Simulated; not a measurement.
# What r²SCAN and PBE0 cost for Si2NO

Si2NO (SMILES n1[si]2o[si-]1-2) has 4 atoms, and is taken here with a charge of −1 and with spin multiplicity 3, which need not be its ground state. A run at the PBE0/def2-TZVPD level (163 basis functions) finished in 29 s, on 1 thread of an Intel Xeon at 2.5 GHz (Skylake/Cascade Lake).

Neighbour distances: Si–Si 2.42 Å, Si–O 1.77 Å, Si–N 1.73 Å. Single point, computed with an electronic-structure code. Settings: def2-TZVPD (163 functions); unrestricted. PBE0 took 29 s on 1 thread of an Intel Xeon at 2.5 GHz (Skylake/Cascade Lake). Result: energy −708.67696 hartree.

Another geometry was used too. Neighbour distances: Si–Si 2.47 Å, Si–O 1.76 Å, Si–N 1.73 Å. Single point, computed with an electronic-structure code. Settings: def2-SVPD (91 functions); unrestricted; no search from other starts. r²SCAN-D4 took 7.2 s on 1 thread of an Intel Xeon at 2.5 GHz (Skylake/Cascade Lake). Result: energy −708.59525 hartree.

The highest filled level lies above zero in at least one run, where the extra charge is then held only by the finite basis.

The PBE0/def2-TZVPD run was launched with `dft run input.yaml --threads 1 --pin off --max-ram 2610MiB --events-out events.jsonl --progress --plain --runs-dir runs`.

Times are wall-clock times, each measured once on a shared host, where other jobs can slow it. The times of the program are those of a development build of December 2026. Unless noted, its times include a search for a lower state from other starts. Results belong to these settings; their convergence is not shown here.
